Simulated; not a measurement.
The cost of calculations on C3H6ClGa

C3H6ClGa (SMILES ClC1C[CH]1[GaH2]) has 11 atoms, and is taken here as neutral and with spin multiplicity 1. A run at the CCSD(T)/def2-TZVPP level (267 basis functions) took 3.7 min, on 4 threads of an Arm Neoverse V2. Every run below took under five minutes.

Neighbour distances include: Ga–C 1.98 Å, C–Cl 1.79 Å, C–C 1.48 to 1.51 Å, Ga–H 1.57 Å. Single points, computed with an electronic-structure code. Each one ran with 4 threads of an Arm Neoverse V2.

Method     Basis                       Energy (hartree)  Correlation energy (hartree)  HOMO–LUMO gap (eV)  Dipole (D)  Wall time  Notes
LDA        def2-TZVPP (267 functions)  −2497.36830       –                             4.60                –           1.4 s
BLYP-D4    def2-TZVPP (267 functions)  −2503.00595       –                             4.69                –           2.2 s
B97M-V     def2-TZVPP (267 functions)  −2502.51044       –                             5.20                –           10 s
r²SCAN-D4  def2-TZVPP (267 functions)  −2502.87842       –                             5.30                2.14        5.5 s      also forces
HSE06-D4   def2-TZVPP (267 functions)  −2502.43354       –                             6.02                –           4.0 s
LC-ωPBE    def2-TZVPP (267 functions)  −2502.54193       –                             11.58               –           2.8 s
PBE0-D4    def2-TZVPP (267 functions)  −2502.44989       –                             6.79                –           3.5 s
PBE-QIDH   def2-TZVPP (267 functions)  −2502.00409       –                             –                   –           6.5 s      17 frozen orbitals
MP2        def2-QZVPP (510 functions)  −2501.12641       −1.22556                      –                   –           27 s       17 frozen orbitals
RPA@PBE    def2-TZVPP (267 functions)  −2501.27822       −1.50604                      –                   –           5.5 s      17 frozen orbitals
CCSD(T)    def2-TZVPP (267 functions)  −2500.85072       −1.00819                      –                   –           3.7 min    17 frozen orbitals

At the same numerical settings on the same kind of machine, PBE-QIDH/def2-TZVPP took about 4.8 times as long as LDA/def2-TZVPP, RPA@PBE/def2-TZVPP about 4.1 times and CCSD(T)/def2-TZVPP about 160 times. No ratio to LDA/def2-TZVPP is drawn for r²SCAN-D4/def2-TZVPP or MP2/def2-QZVPP, since the runs differ in settings.

The CCSD(T)/def2-TZVPP run was launched with:
    dft run in.yaml --threads 4 --pin off --events-out ev --progress --plain --max-ram 10444MiB

Each time is the wall time of a single run on a shared host, where other jobs can slow it. The program was a development build of December 2026, and later builds may differ in speed. Unless noted, its times include a search for a lower state from other starts. The results hold for the settings shown, and need not be converged.
